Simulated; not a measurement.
# What PBE and r²SCAN cost for MoN

The system is a crystal of composition MoN. A run at the r²SCAN level (4 atoms, 18×18×8 k mesh) needed 97 s, on 1 thread of an Intel Xeon 6975P-C (Granite Rapids). Every run below took under five minutes.

Cell: 4 atoms, space group P6_3/mmc, edges of 2.859, 2.859 and 5.685 Å, angles of 90°, 90° and 120°, 10.06 Å³ per atom. Single points with forces, stress, bands on a path, DOS, Bader charges, populations and fields on a grid, run with an electronic-structure code. Settings: an 18×18×8 k mesh. Each one ran with 1 thread of an Intel Xeon 6975P-C (Granite Rapids).
- LDA (plane waves to 420 eV with PAW; no spin polarisation): 33 s; no gap, pressure −16.3 GPa
- PBE (plane waves to 420 eV with PAW; no spin polarisation): 33 s; no gap, pressure 0.0 GPa
- r²SCAN (plane waves to 500 eV with PAW; spin-polarised): 97 s; no gap, pressure −3.6 GPa

No ratio to PBE is drawn for r²SCAN, since the runs differ in settings.

The r²SCAN run was launched with `dft run input.yaml --threads 1 --pin off --max-ram 2560MiB --backend cpu --events-out ev --progress --plain --runs-dir out`.

Each time is the wall time of a single run on a shared host, where other jobs can slow it. The program was a development build of December 2026, and later builds may differ in speed. With spin, its times can include a search for a lower state. Some runs may not have reached the lowest state. Results belong to these settings; their convergence is not shown here.
